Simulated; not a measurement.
# Ta3Te6 at 3 levels of theory: results, times and hardware

Ta3Te6 has 9 atoms, and is taken here with a charge of −1 and with spin multiplicity 1. A run at the PBE0-D4/def2-TZVP level (420 basis functions) needed 72 s, on 4 threads of an Arm Neoverse V1. Every run below took under five minutes.

Neighbour distances: Ta–Ta 2.50 to 3.11 Å, Ta–Te 2.54 to 2.86 Å, Te–Te 3.40 Å. Single points, computed with an electronic-structure code. Settings: def2-TZVP (420 functions); no search from other starts; core potential. Hardware for each run: 4 threads of an Arm Neoverse V1.

| Method | Energy (hartree) | HOMO–LUMO gap (eV) | Wall time | Notes |
| --- | --- | --- | --- | --- |
| PBE-D4 | −1779.86578 | – | 60 s | started from an earlier run |
| r²SCAN-D4 | −1780.48684 | 0.01 | 2.9 min | started from an earlier run |
| PBE0-D4 | −1779.81212 | 1.13 | 72 s |  |

No ratio to PBE-D4 is drawn for r²SCAN-D4 or PBE0-D4, because of different settings or a start from an earlier run.

The PBE0-D4 run was launched with `dft run in.yaml --threads 4 --pin off --events-out ev --progress --plain --max-ram 6963MiB`.

Times are wall-clock times, each measured once on a host shared with other jobs, which makes it rough. The program was a development build of December 2026, and later builds may differ in speed. Results belong to these settings; their convergence is not shown here.
